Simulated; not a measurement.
# C3H8FNSi2: results and run times by method

C3H8FNSi2 has 15 atoms, and is taken here as neutral and with spin multiplicity 1. A run at the CCSD(T)/def2-SVP level (146 basis functions) took 24 s, on 4 threads of an Arm Neoverse V2. Every run below took under a minute.

Neighbour distances include: Si–Si 2.62 Å, Si–F 1.63 Å, Si–N 1.73 to 1.76 Å, Si–C 1.87 to 1.89 Å. Single points, run with an electronic-structure code. Hardware for each run: 4 threads of an Arm Neoverse V2.

| Method | Basis | Energy (hartree) | Correlation energy (hartree) | Wall time | Notes |
| --- | --- | --- | --- | --- | --- |
| MP2 | def2-TZVPP (351 functions) | −851.43314 | −1.19239 | 8.7 s | 15 frozen orbitals |
| CCSD(T) | def2-SVP (146 functions) | −850.74516 | −1.03895 | 24 s | 15 frozen orbitals |

No cost ratio is given, since the runs differ in settings.

Another geometry was used too. Neighbour distances include: Si–Si 2.71 Å, Si–F 1.62 Å, Si–N 1.73 to 1.75 Å, Si–C 1.89 to 1.90 Å. Single point, run with an electronic-structure code. Settings: def2-SVP (146 functions); no search from other starts. r²SCAN-D4 took 1.8 s on 4 threads of an Arm Neoverse V2. Result: energy −852.20518 hartree.

The CCSD(T)/def2-SVP run was launched with `dft run input.yaml --threads 4 --pin off --max-ram 7830MiB --events-out events.jsonl --progress --plain --runs-dir runs`.

Times are wall-clock times, each measured once on a host shared with other jobs, which makes it rough. The program was a development build of December 2026, and later builds may differ in speed. Unless noted, its times include a search for a lower state from other starts. Results belong to these settings; their convergence is not shown here.
